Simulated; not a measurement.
The cost of calculations on TaAlO4

The system is a crystal of composition TaAlO4. A run at the HSE06 level (6 atoms, 4×4×6 k mesh) needed 1.8 min, on 4 threads of an AMD EPYC (Zen 3). Every run below took under five minutes.

Cell: 6 atoms, space group Cmmm, edges of 4.552, 4.552 and 2.987 Å, angles of 90°, 90° and 91°, 10.32 Å³ per atom. Single points with forces and stress, computed with an electronic-structure code. Settings: no spin polarisation.

Method  Basis        k mesh  Gap (eV)  Pressure (GPa)  Largest force (eV/Å)  Wall time  Hardware                          Notes
PBE     PAW, 420 eV  4×4×6   1.97      6.6             0.169                 1.1 s      4 threads, Intel Xeon at 2.7 GHz
r²SCAN  PAW, 500 eV  6×6×8   2.41      0.0             0.001                 6.7 s      4 threads, AMD EPYC (Zen 3)       also bands on a path
HSE06   PAW, 420 eV  4×4×6   3.49      −1.1            0.226                 1.8 min    4 threads, AMD EPYC (Zen 3)       also bands on a path
PBE0    PAW, 420 eV  4×4×6   4.26      −1.0            0.217                 2.3 min    4 threads, AMD EPYC (Zen 3)       also bands on a path

No ratio to PBE is drawn for r²SCAN, HSE06 or PBE0, since the runs differ in hardware and settings. The gap is 1.52 eV wider with HSE06 than with PBE.

Starting cell: 6 atoms, space group Cmmm, edges of 4.606, 4.606 and 3.002 Å, angles of 90°, 90° and 91.4°, 10.61 Å³ per atom. Relaxations of cell and atoms, computed with an electronic-structure code. Settings: no spin polarisation.

Method      Basis        k mesh  Relaxed volume (Å³/atom)  Gap (eV)  Wall time  Hardware
PBE-D3(BJ)  PAW, 420 eV  6×6×10  10.44                     1.92      64 s       1 thread, Arm Neoverse V1
r²SCAN      PAW, 500 eV  6×6×8   10.32                     2.41      21 s       4 threads, Arm Neoverse V2

No cost ratio is given, since the runs differ in hardware and settings.

The HSE06 run was launched with:
    dft run input.yaml --threads 4 --pin off --max-ram 6451MiB --backend cpu --events-out ev --progress --plain --runs-dir out

Each time is the wall time of a single run on a host shared with other jobs, which makes it rough. The times of the program are those of a development build of December 2026. Gaps are read on the k mesh, which can miss the band edges. The results hold for the settings shown, and need not be converged.
